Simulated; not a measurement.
# In2As at 11 levels of theory: results, times and hardware

In2As has 3 atoms, and is taken here as neutral and with spin multiplicity 4, which need not be its ground state. A run at the CCSD(T)/def2-SVP level (84 basis functions) needed 8.5 s, on 2 threads of an Arm Neoverse V2, building on an earlier run.

Neighbour distances: In–In 3.12 Å, In–As 2.65 Å. Single points, run with an electronic-structure code. Settings: unrestricted; no search from other starts. Each one ran with 2 threads of an Arm Neoverse V2.

| Method | Basis | Energy (hartree) | Correlation energy (hartree) | Wall time | Notes |
| --- | --- | --- | --- | --- | --- |
| PBE-D4 | def2-TZVP (148 functions) | −2615.83615 | – | 4.0 s | core potential; started from an earlier run |
| B97M-V | def2-TZVP (148 functions) | −2615.73327 | – | 44 s | core potential; started from an earlier run |
| r²SCAN-D4 | def2-TZVP (148 functions) | −2616.28984 | – | 9.0 s | core potential; started from an earlier run |
| HF | STO-3G (72 functions) | −13574.97555 | – | 2.4 s |  |
| HSE06-D4 | def2-TZVP (148 functions) | −2615.88986 | – | 7.0 s | core potential; started from an earlier run |
| LC-ωPBE | def2-TZVP (148 functions) | −2615.87031 | – | 12 s | core potential; started from an earlier run |
| PBE0-D4 | def2-TZVP (148 functions) | −2615.88929 | – | 7.5 s | core potential; started from an earlier run |
| PBE-QIDH | def2-TZVP (148 functions) | −2615.14152 | – | 12 s | 17 frozen orbitals; core potential; started from an earlier run |
| MP2 | def2-TZVP (148 functions) | −2613.41953 | −0.76954 | 5.5 s | 17 frozen orbitals; core potential; started from an earlier run |
| RPA@PBE | def2-TZVP (148 functions) | −2613.68183 | −1.08637 | 8.5 s | 17 frozen orbitals; core potential; started from an earlier run |
| CCSD(T) | def2-SVP (84 functions) | −2612.73983 | −0.38054 | 8.5 s | 17 frozen orbitals; core potential; started from an earlier run |

No ratio to PBE-D4/def2-TZVP is drawn for the higher levels, because of different settings or a start from an earlier run.

The CCSD(T)/def2-SVP run was launched with `dft run in.yaml --threads 2 --pin off --events-out ev --progress --plain --max-ram 4352MiB`.

Times are wall-clock times, each measured once on a host shared with other jobs, which makes it rough. The program was a development build of December 2026, and later builds may differ in speed. Results belong to these settings; their convergence is not shown here.
